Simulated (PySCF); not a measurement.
# The cost of calculations on NdSF

NdSF has 3 atoms, and is taken here with a charge of +1 and with spin multiplicity 1. A run at the B3LYP level (62 basis functions) finished in 1.9 s in PySCF, on 2 threads of an Arm Neoverse V1, building on an earlier run. Every run below took under ten seconds.

Neighbour distances: Nd–S 2.25 Å, Nd–F 1.96 Å. Single points with forces, computed with PySCF 2.14.0. Settings: Nd lcecp-2-SVP with ECP48, S def2-SVP, F def2-SVP (62 functions); density fitting; 2 f electrons in the core, outside the multiplicity; started from an earlier run. Hardware for each run: 2 threads of an Arm Neoverse V1.
- BLYP: 2.4 s; energy −537.60411 hartree, HOMO–LUMO gap 2.27 eV
- B3LYP: 1.9 s; energy −537.65358 hartree, HOMO–LUMO gap 3.78 eV

No cost ratio is given, because of a start from an earlier run.

The B3LYP run was launched with `OMP_NUM_THREADS=2 python run.py`.

Times are wall-clock times, each measured once on a host shared with other jobs, which makes it rough. The results hold for the settings shown, and need not be converged.
